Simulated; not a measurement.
How long does CCSDT(Q) take for GeN2H?

GeN2H has 4 atoms, and is taken here with a charge of +1 and with spin multiplicity 5, which need not be its ground state. A run at the CCSDT(Q)/cc-pVDZ level (60 basis functions) finished in 3.5 min, on 1 thread of an Arm Neoverse N1. Every run below took under five minutes.

Neighbour distances: Ge–N 1.96 Å, N–N 1.24 Å, N–H 1.03 Å. Single points, run with an electronic-structure code. Hardware for each run: 1 thread of an Arm Neoverse N1.

Method    Basis                   Energy (hartree)  Correlation energy (hartree)  Wall time  Notes
PBE       cc-pVDZ (60 functions)  −2186.10981       –                             8.0 s      unrestricted
B97M-V    cc-pVDZ (60 functions)  −2186.12413       –                             28 s       unrestricted
r²SCAN    cc-pVDZ (60 functions)  −2186.48087       –                             19 s       unrestricted
HF        cc-pVDZ (60 functions)  −2184.38680       –                             5.5 s      unrestricted
B3LYP     cc-pVDZ (60 functions)  −2186.57745       –                             6.5 s      unrestricted
PBE0      cc-pVDZ (60 functions)  −2186.15666       –                             5.5 s      unrestricted
ωB97M-V   cc-pVDZ (60 functions)  −2186.38602       –                             25 s       unrestricted
B2PLYP    cc-pVDZ (60 functions)  −2186.02174       –                             9.5 s      16 frozen orbitals; unrestricted
MP2       cc-pVDZ (60 functions)  −2184.70564       −0.34037                      26 s       11 frozen orbitals; restricted open-shell
RPA@PBE   cc-pVDZ (60 functions)  −2184.87142       −0.56542                      12 s       16 frozen orbitals; unrestricted
CCSD(T)   cc-pVDZ (60 functions)  −2184.73207       −0.34527                      54 s       16 frozen orbitals; unrestricted
CCSDT     6-31G (49 functions)    −2184.25576       −0.24708                      71 s       16 frozen orbitals; restricted open-shell
CCSDT(Q)  cc-pVDZ (60 functions)  −2184.73586       −0.34905                      3.5 min    16 frozen orbitals; unrestricted

No ratio to PBE/cc-pVDZ is drawn for the higher levels, because of different settings or searches for a lower state. ⟨S²⟩ of the unrestricted determinant reaches 6.31, against 6.00 for a pure spin state. CCSDT(Q)/cc-pVDZ lies 3.79 millihartree below CCSD(T)/cc-pVDZ. The T1 diagnostic reaches 0.056, so coupled cluster is less dependable here than usual.

The CCSDT(Q)/cc-pVDZ run was launched with:
    dft run in.yaml --threads 1 --pin off --events-out ev --progress --plain --max-ram 2393MiB

Times are wall-clock times, each measured once on a host shared with other jobs, which makes it rough. The program was a development build of December 2026, and later builds may differ in speed. Unless noted, its times include a search for a lower state from other starts. Results belong to these settings; their convergence is not shown here.
